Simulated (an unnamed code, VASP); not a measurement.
# PBEsol and r²SCAN for Li2CaS2

The system is a crystal of composition Li2CaS2. A relaxation of cell and atoms at the r²SCAN+rVV10 level (10 atoms, 6×6×6 k mesh) took 65 s in the unnamed code, on 4 threads of an Arm Neoverse V1.

Starting cell: 10 atoms, space group Ibam, edges of 6.549 Å, angles of 117.1°, 100.4° and 111.3°, 21.16 Å³ per atom. Relaxation of cell and atoms, run with the unnamed code. Further output: fields on a grid. Settings: plane waves to 500 eV with PAW; a 6×6×6 k mesh; no spin polarisation. r²SCAN+rVV10 took 65 s on 4 threads of an Arm Neoverse V1. Result: relaxed volume 21.40 Å³/atom, gap 3.96 eV.

The cell is the same as at the start above. Single point with forces and stress, computed with VASP 6.6.1. Settings: plane waves to 750 eV with PAW (Ca_sv, Li_sv, S); a 6×6×6 k mesh; no spin polarisation. PBEsol result: gap 3.37 eV, pressure 0.1 GPa, largest force 0.021 eV/Å.

The r²SCAN+rVV10 run was launched with `dft run input.yaml --threads 4 --pin off --max-ram 4608MiB --backend cpu --events-out ev --progress --plain --runs-dir out`.

Times are wall-clock times, each measured once on a host shared with other jobs, which makes it rough. The times of the unnamed code are those of a development build of December 2026. Gaps are read on the k mesh, which can miss the band edges. Results belong to these settings; their convergence is not shown here.
